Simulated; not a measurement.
# How long does HSE06 take for Ba7Ti8CrO24?

The system is a supercell of composition Ba7Ti8CrO24 with a charge of +2 per cell. A run at the HSE06 level (40 atoms, 1×1×1 shifted k mesh) finished in 3.5 min, on 7 threads of an Arm Neoverse V2. Every run below took under five minutes.

Starting cell: 40 atoms, edges of 7.940 Å, angles of 90°, 12.52 Å³ per atom. Relaxation of the atoms, run with an electronic-structure code. Further output: populations. Settings: plane waves to 420 eV with PAW; a 1×1×1 shifted k mesh; no spin polarisation; symmetry off. PBEsol took 79 s on 7 threads of an Arm Neoverse V2. Result: gap 0.03 eV.

Cell: 40 atoms, edges of 7.940 Å, angles of 90°, 12.52 Å³ per atom. Its atoms' positions may differ from those above. Single point with forces, populations and analysis of states, computed with an electronic-structure code. Settings: plane waves to 420 eV with PAW; a 1×1×1 shifted k mesh; no spin polarisation; symmetry off. HSE06 took 3.5 min on 7 threads of an Arm Neoverse V2. Result: gap 2.55 eV, largest force 0.364 eV/Å.

The HSE06 run was launched with `dft run in.yaml --threads 7 --pin off --max-ram 13300MiB --runs-dir r --events-out ev --progress --plain`.

Times are wall-clock times, each measured once on a shared host, where other jobs can slow it. The program was a development build of December 2026, and later builds may differ in speed. Gaps lie between the cell's highest filled and lowest empty level on the k mesh. The 1×1×1 mesh is coarse, and a denser one would cost more. The results hold for the settings shown, and need not be converged.
